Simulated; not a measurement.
CH6BFN: results and run times by method

CH6BFN (SMILES F.[CH2]BN) has 10 atoms, and is taken here as neutral and with spin multiplicity 2. A run at the r²SCAN-D4/def2-SVP level (86 basis functions) took 1.7 s, on 2 threads of an Arm Neoverse V2. Every run below took under ten seconds.

Neighbour distances include: B–N 1.42 Å, B–C 1.51 Å, F–H 0.97 Å, N–H 1.01 Å. No bond of normal length joins CH5BN and HF, which come within 1.62 Å. Single points, computed with an electronic-structure code. Settings: unrestricted. Hardware for each run: 2 threads of an Arm Neoverse V2.

Method     Basis                    Energy (hartree)  Wall time  Notes
r²SCAN-D4  def2-SVP (86 functions)  −220.86046        1.7 s      no search from other starts
HF         STO-3G (26 functions)    −216.99045        0.10 s

No cost ratio is given, since the runs differ in settings.

The r²SCAN-D4/def2-SVP run was launched with:
    dft run input.yaml --threads 2 --pin off --max-ram 4350MiB --events-out events.jsonl --progress --plain --runs-dir runs

Times are wall-clock times, each measured once on a host shared with other jobs, which makes it rough. The times of the program are those of a development build of December 2026. Unless noted, its times include a search for a lower state from other starts. The results hold for the settings shown, and need not be converged.
